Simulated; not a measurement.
# Si3Cl4 at 10 levels of theory: results, times and hardware

Si3Cl4 has 7 atoms, and is taken here as neutral and with spin multiplicity 1. A run at the CCSD(T)/def2-SVP level (126 basis functions) needed 8.0 s, on 4 threads of an Arm Neoverse V1, building on an earlier run. Every run below took under a minute.

Neighbour distances: Si–Cl 2.06 to 2.08 Å, Si–Si 2.14 to 2.29 Å. Single points, run with an electronic-structure code. Settings: no search from other starts. Each run used 4 threads of an Arm Neoverse V1.

| Method | Basis | Energy (hartree) | Correlation energy (hartree) | HOMO–LUMO gap (eV) | Dipole (D) | Wall time | Notes |
| --- | --- | --- | --- | --- | --- | --- | --- |
| PBE-D4 | def2-TZVP (259 functions) | −2708.35357 | – | 2.88 | – | 3.3 s | started from an earlier run |
| revPBE-D4 | def2-TZVP (259 functions) | −2709.03705 | – | 2.92 | – | 3.4 s | started from an earlier run |
| r²SCAN-D4 | def2-TZVP (259 functions) | −2709.32815 | – | 3.30 | – | 7.5 s | started from an earlier run |
| HF | 6-31G (91 functions) | −2704.55460 | – | 9.15 | – | 0.70 s |  |
| HSE06-D4 | def2-TZVP (259 functions) | −2708.51741 | – | 3.81 | – | 7.0 s | started from an earlier run |
| PBE0-D4 | def2-TZVP (259 functions) | −2708.56665 | – | 4.56 | 1.31 | 12 s | started from an earlier run; also forces |
| ωB97X-V | def2-TZVP (259 functions) | −2709.08572 | – | 8.64 | – | 15 s | started from an earlier run |
| MP2 | def2-TZVP (259 functions) | −2706.06503 | −1.06735 | – | – | 5.5 s | 35 frozen orbitals; started from an earlier run |
| RPA@PBE | def2-TZVP (259 functions) | −2706.66124 | −1.76125 | – | – | 7.0 s | 35 frozen orbitals; started from an earlier run |
| CCSD(T) | def2-SVP (126 functions) | −2704.93559 | −0.88451 | – | – | 8.0 s | 35 frozen orbitals; started from an earlier run |

No ratio to PBE-D4/def2-TZVP is drawn for the higher levels, because of different settings or a start from an earlier run.

The CCSD(T)/def2-SVP run was launched with `dft run in.yaml --threads 4 --pin off --events-out ev --progress --plain --max-ram 4787MiB`.

Each time is the wall time of a single run on a host shared with other jobs, which makes it rough. The times of the program are those of a development build of December 2026. Results belong to these settings; their convergence is not shown here.
